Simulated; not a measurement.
# What r²SCAN and PBE0 cost for CBLi

CBLi (SMILES [Li-]1[B]=[C]1) has 3 atoms, and is taken here with a charge of −1 and with spin multiplicity 2. A run at the PBE0/def2-TZVPD level (91 basis functions) needed 2.1 s, on 2 threads of an Arm Neoverse V2. Every run below took under ten seconds.

Neighbour distances: B–C 1.39 Å, Li–C 1.93 Å, Li–B 2.02 Å. Single points, run with an electronic-structure code. Settings: unrestricted. Each run used 2 threads of an Arm Neoverse V2.

| Method | Basis | Energy (hartree) | Wall time | Notes |
| --- | --- | --- | --- | --- |
| r²SCAN-D4 | def2-SVPD (52 functions) | −70.21632 | 1.0 s | no search from other starts |
| HF | STO-3G (15 functions) | −68.80085 | 0.24 s |  |

No cost ratio is given, since the runs differ in settings. ⟨S²⟩ of the unrestricted determinant reaches 1.31, against 0.75 for a pure spin state.

Another geometry was used too. Neighbour distances: B–C 1.40 Å, Li–C 1.91 Å, Li–B 2.16 Å. Single point with forces, run with an electronic-structure code. Settings: def2-TZVPD (91 functions); unrestricted. PBE0 took 2.1 s on 2 threads of an Arm Neoverse V2. Result: energy −70.22696 hartree.

The highest filled level lies above zero in at least one run, where the extra charge is then held only by the finite basis.

The PBE0/def2-TZVPD run was launched with `dft run input.yaml --threads 2 --pin off --max-ram 4350MiB --events-out events.jsonl --progress --plain --runs-dir runs`.

Times are wall-clock times, each measured once on a shared host, where other jobs can slow it. The program was a development build of December 2026, and later builds may differ in speed. Unless noted, its times include a search for a lower state from other starts. The results hold for the settings shown, and need not be converged.
